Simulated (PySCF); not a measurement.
# C7H13ClO: results and run times by method

C7H13ClO (SMILES CC1CCOCCC1Cl) has 22 atoms, and is taken here as neutral and with spin multiplicity 1. An NMR calculation at the PBE0/pcSseg-1 level (225 basis functions) took 39 s in PySCF, on 1 thread of an AMD EPYC 7B13 (Zen 3). Every run below took under a minute.

Neighbour distances: C–Cl 1.80 Å, C–O 1.41 Å, C–C 1.52 to 1.54 Å, C–H 1.09 to 1.10 Å. NMR calculation, computed with PySCF 2.14.0 (with in-house routines). Settings: pcSseg-1 (225 functions); density fitting. PBE0 took 39 s on 1 thread of an AMD EPYC 7B13 (Zen 3). Result: mean C shielding 139.7 ppm, mean H shielding 29.25 ppm, HOMO–LUMO gap 8.11 eV.

The geometry is the same as above. Single point, computed with PySCF 2.14.0 (with in-house routines). Settings: pcseg-1 (195 functions); density fitting. B3LYP took 15 s on 1 thread of an AMD EPYC 7B13 (Zen 3). Result: energy −809.92206 hartree, HOMO–LUMO gap 7.57 eV, dipole 1.98 D.

Times are wall-clock times, each measured once on a host shared with other jobs, which makes it rough. The results hold for the settings shown, and need not be converged.
